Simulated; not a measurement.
# Hf6Al2O15 at 3 levels of theory: results, times and hardware

The system is a periodic cell of composition Hf6Al2O15. A relaxation of cell and atoms at the r²SCAN level (23 atoms, 2×4×4 k mesh) took 18 min, on 8 threads of an Arm Neoverse N1.

Starting cell: 23 atoms, space group P1, edges of 10.439, 5.005 and 5.033 Å, angles of 90°, 11.43 Å³ per atom. Relaxations of cell and atoms, run with an electronic-structure code. Settings: a 2×4×4 k mesh; no spin polarisation.
- PBE (plane waves to 420 eV with PAW (an earlier set)): 4.9 min on 10 threads of an Intel Xeon at 2.3 GHz; relaxed volume 12.12 Å³/atom, gap 4.16 eV
- PBEsol (plane waves to 420 eV with PAW (an earlier set)): 3.0 min on 10 threads of an Intel Xeon at 2.3 GHz; relaxed volume 11.22 Å³/atom, gap 4.00 eV
- r²SCAN (plane waves to 500 eV with PAW (an earlier set)): 18 min on 8 threads of an Arm Neoverse N1; relaxed volume 11.33 Å³/atom, gap 4.57 eV

No ratio to PBE is drawn for r²SCAN, since the runs differ in hardware and settings.

The r²SCAN run was launched with `dft run input.yaml --threads 8 --pin off --max-ram 24576MiB --backend cpu --events-out ev --progress --plain --runs-dir out`.

Each time is the wall time of a single run on a shared host, where other jobs can slow it. The times of the program are those of a development build of December 2026. Gaps are read on the k mesh, which can miss the band edges. Results belong to these settings; their convergence is not shown here.
